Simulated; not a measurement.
# The cost of calculations on C2H9GeO

C2H9GeO (SMILES C[CH2][GeH2][OH2+]) has 13 atoms, and is taken here with a charge of +1 and with spin multiplicity 1. A run at the CCSD(T)/def2-SVP level (119 basis functions) took 9.0 s, on 2 threads of an Intel Xeon 6975P-C (Granite Rapids).

Neighbour distances include: Ge–O 2.06 Å, Ge–C 1.95 Å, C–C 1.54 Å, Ge–H 1.54 Å. Single points, run with an electronic-structure code. Each run used 2 threads of an Intel Xeon 6975P-C (Granite Rapids).

| Method | Basis | Energy (hartree) | Correlation energy (hartree) | HOMO–LUMO gap (eV) | Wall time | Notes |
| --- | --- | --- | --- | --- | --- | --- |
| PBE0 | def2-TZVPD (249 functions) | −2233.22257 | – | 7.13 | 5.7 s | also forces |
| MP2 | def2-TZVPP (267 functions) | −2231.89995 | −0.85443 | – | 4.8 s | 12 frozen orbitals |
| CCSD(T) | def2-SVP (119 functions) | −2231.37356 | −0.77492 | – | 9.0 s | 12 frozen orbitals |

No ratio to PBE0/def2-TZVPD is drawn for MP2/def2-TZVPP or CCSD(T)/def2-SVP, since the runs differ in settings.

Another geometry was used too. Neighbour distances include: Ge–O 2.15 Å, Ge–C 1.99 Å, C–C 1.53 Å, Ge–H 1.52 Å. Single point, computed with an electronic-structure code. Settings: def2-SVP (119 functions); no search from other starts. r²SCAN-D4 took 1.1 s on 2 threads of an Intel Xeon 6975P-C (Granite Rapids). Result: energy −2233.12277 hartree, HOMO–LUMO gap 5.53 eV.

The CCSD(T)/def2-SVP run was launched with `dft run input.yaml --threads 2 --pin off --max-ram 4350MiB --events-out events.jsonl --progress --plain --runs-dir runs`.

Times are wall-clock times, each measured once on a host shared with other jobs, which makes it rough. The program was a development build of December 2026, and later builds may differ in speed. Unless noted, its times include a search for a lower state from other starts. The results hold for the settings shown, and need not be converged.
